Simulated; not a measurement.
The cost of calculations on CH7BFN

CH7BFN (SMILES C[BH-]([NH3+])F) has 11 atoms, and is taken here as neutral and with spin multiplicity 3, which need not be its ground state. A run at the PBE0/def2-TZVPD level (214 basis functions) finished in 44 s, on 1 thread of an Intel Xeon at 2.5 GHz (Skylake/Cascade Lake). Every run below took under a minute.

Neighbour distances include: B–F 1.41 Å, B–N 1.68 Å, B–C 1.61 Å, N–H 1.03 Å. Single point, computed with an electronic-structure code. Settings: def2-TZVPD (214 functions); unrestricted. PBE0 took 44 s on 1 thread of an Intel Xeon at 2.5 GHz (Skylake/Cascade Lake). Result: energy −221.45766 hartree.

Another geometry was used too. Neighbour distances include: B–F 1.39 Å, B–N 1.69 Å, B–C 1.61 Å, N–H 1.01 to 1.02 Å. Single point, computed with an electronic-structure code. Settings: def2-SVP (91 functions); unrestricted; no search from other starts. r²SCAN-D4 took 6.9 s on 1 thread of an Intel Xeon at 2.5 GHz (Skylake/Cascade Lake). Result: energy −221.29270 hartree.

The PBE0/def2-TZVPD run was launched with:
    dft run input.yaml --threads 1 --pin off --max-ram 2610MiB --events-out events.jsonl --progress --plain --runs-dir runs

Times are wall-clock times, each measured once on a shared host, where other jobs can slow it. The times of the program are those of a development build of December 2026. Unless noted, its times include a search for a lower state from other starts. The results hold for the settings shown, and need not be converged.
